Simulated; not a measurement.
# C2H6F2Si at 2 levels of theory: results, times and hardware

C2H6F2Si has 11 atoms, and is taken here with a charge of +1 and with spin multiplicity 2. A run at the ωB97M-V/x2c-TZVPPall level (250 basis functions) needed 2.5 min, on 4 threads of an Arm Neoverse V1. Every run below took under five minutes.

Neighbour distances include: Si–F 1.59 Å, Si–C 1.85 Å, C–C 1.53 Å, Si–H 1.48 Å. Single point with forces, computed with an electronic-structure code. Settings: x2c-TZVPPall (250 functions); unrestricted. ωB97M-V took 2.5 min on 4 threads of an Arm Neoverse V1. Result: energy −569.55801 hartree.

Another geometry was used too. Neighbour distances include: Si–F 1.78 Å, Si–C 2.07 Å, C–C 1.71 Å, Si–H 1.66 Å. The geometry need not be a minimum. Single point, run with an electronic-structure code. Settings: aug-cc-pVDZ (173 functions); restricted open-shell. ωB97X-V took 21 s on 4 threads of an Arm Neoverse V1. Result: energy −568.52258 hartree.

The ωB97M-V/x2c-TZVPPall run was launched with `dft run in.yaml --threads 4 --pin off --events-out ev --progress --plain --max-ram 10444MiB`.

Each time is the wall time of a single run on a shared host, where other jobs can slow it. The times of the program are those of a development build of December 2026. Unless noted, its times include a search for a lower state from other starts. The results hold for the settings shown, and need not be converged.
